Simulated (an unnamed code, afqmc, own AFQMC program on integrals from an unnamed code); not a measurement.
# What PBE and CCSD(T) cost for Ge2SiH6

Ge2SiH6 has 9 atoms, and is taken here as neutral and with spin multiplicity 3, which need not be its ground state. A run at the CCSD(T)/def2-TZVPP level (222 basis functions) took 88 s in the unnamed code, on one NVIDIA H100 GPU and 1 thread of an AMD EPYC 7R13 (Zen 3).

Neighbour distances: Ge–Ge 2.44 Å, Ge–Si 2.39 Å, Ge–H 1.53 Å, Si–H 1.49 Å. The geometry need not be a minimum. Single points, computed with the unnamed code. Settings: unrestricted.

| Method | Basis | Energy (hartree) | Correlation energy (hartree) | Wall time | Hardware | Notes |
| --- | --- | --- | --- | --- | --- | --- |
| PBE | def2-TZVP (169 functions) | −4446.14383 | – | 37 s | 1 thread, AMD EPYC 7R13 (Zen 3) |  |
| r²SCAN | def2-TZVP (169 functions) | −4446.88824 | – | 93 s | 1 thread, AMD EPYC 7R13 (Zen 3) |  |
| B3LYP | def2-TZVP (169 functions) | −4447.04121 | – | 99 s | 1 thread, AMD EPYC 7R13 (Zen 3) |  |
| PBE0 | def2-TZVP (169 functions) | −4446.28181 | – | 62 s | 1 thread, AMD EPYC 7R13 (Zen 3) |  |
| ωB97M-V | def2-TZVP (169 functions) | −4446.64187 | – | 2.8 min | 1 thread, AMD EPYC 7R13 (Zen 3) |  |
| B2PLYP | def2-TZVP (169 functions) | −4445.95482 | – | 72 s | 1 thread, AMD EPYC 7R13 (Zen 3) | 33 frozen orbitals |
| MP2 | def2-QZVPP (428 functions) | −4443.44485 | −0.37949 | 40 s | 1 × NVIDIA H100 + 1 thread, AMD EPYC 7R13 (Zen 3) | 33 frozen orbitals |
| CCSD(T) | def2-TZVPP (222 functions) | −4443.40048 | −0.42893 | 88 s | 1 × NVIDIA H100 + 1 thread, AMD EPYC 7R13 (Zen 3) | 33 frozen orbitals |

No ratio to PBE/def2-TZVP is drawn for the higher levels, because of different hardware or settings or searches for a lower state.

The geometry is the same as above. Single point, computed with afqmc (an in-house AFQMC program). Settings: def2-TZVP (169 functions); unrestricted; 18 correlated electrons; integrals made beforehand. AFQMC/CISD (phaseless, with the CISD trial state; statistical error 0.26 millihartree) result: energy −4443.38421 hartree.

The CCSD(T)/def2-TZVPP run was launched with `dft run in.yaml --threads 1 --pin off --events-out ev --progress --plain --max-ram 16896MiB --backend cuda --devices 0, --max-vram 18GiB`.

Times are wall-clock times, each measured once on a shared host, where other jobs can slow it. Other jobs may have used the GPU too. The times of the unnamed code are those of a development build of December 2026. Unless noted, its times include a search for a lower state from other starts. The results hold for the settings shown, and need not be converged.
